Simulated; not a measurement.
# What r²SCAN and ωB97X cost for CH4AlClSi

CH4AlClSi (SMILES [Cl][Al]1[CH2][SiH2]1) has 8 atoms, and is taken here as neutral and with spin multiplicity 3, which need not be its ground state. A run at the ωB97X/x2c-TZVPPall level (213 basis functions) needed 64 s, on 2 threads of an Arm Neoverse V1.

Neighbour distances include: Al–Cl 2.04 Å, Al–Si 2.38 Å, Si–C 2.02 Å, Al–C 2.00 Å. Single point, computed with an electronic-structure code. Settings: def2-SVP (88 functions); unrestricted; no search from other starts. r²SCAN-D4 took 14 s on 1 thread of an AMD EPYC (Zen 3). Result: energy −1032.10856 hartree.

Another geometry was used too. Neighbour distances include: Al–Cl 2.19 Å, Al–Si 2.43 Å, Si–C 2.04 Å, Al–C 2.03 Å. The geometry need not be a minimum. Single point, run with an electronic-structure code. Settings: x2c-TZVPPall (213 functions); unrestricted. ωB97X took 64 s on 2 threads of an Arm Neoverse V1. Result: energy −1035.04596 hartree.

The ωB97X/x2c-TZVPPall run was launched with `dft run in.yaml --threads 2 --pin off --events-out ev --progress --plain --max-ram 4352MiB`.

Times are wall-clock times, each measured once on a host shared with other jobs, which makes it rough. The program was a development build of December 2026, and later builds may differ in speed. Unless noted, its times include a search for a lower state from other starts. The results hold for the settings shown, and need not be converged.
